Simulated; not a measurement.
What PBE and PBE0 cost for Ca4Te4

Ca4Te4 has 8 atoms, and is taken here with a charge of +1 and with spin multiplicity 2. A run at the PBE0-D4/def2-SVP level (200 basis functions) finished in 2.3 min, on 4 threads of an Arm Neoverse V1.

Neighbour distances: Ca–Te 3.01 Å, Ca–Ca 3.78 Å. Single points, run with an electronic-structure code. Settings: def2-SVP (200 functions); unrestricted; no search from other starts; core potential. Each one ran with 4 threads of an Arm Neoverse V1.

Method   Energy (hartree)  Wall time  Notes
PBE-D4   −3781.50773       63 s       started from an earlier run
PBE0-D4  −3781.76580       2.3 min

No ratio is drawn from the two times, since the runs differ in settings.

The PBE0-D4 run was launched with:
    dft run in.yaml --threads 4 --pin off --events-out ev --progress --plain --max-ram 4787MiB

Times are wall-clock times, each measured once on a host shared with other jobs, which makes it rough. The times of the program are those of a development build of December 2026. Results belong to these settings; their convergence is not shown here.
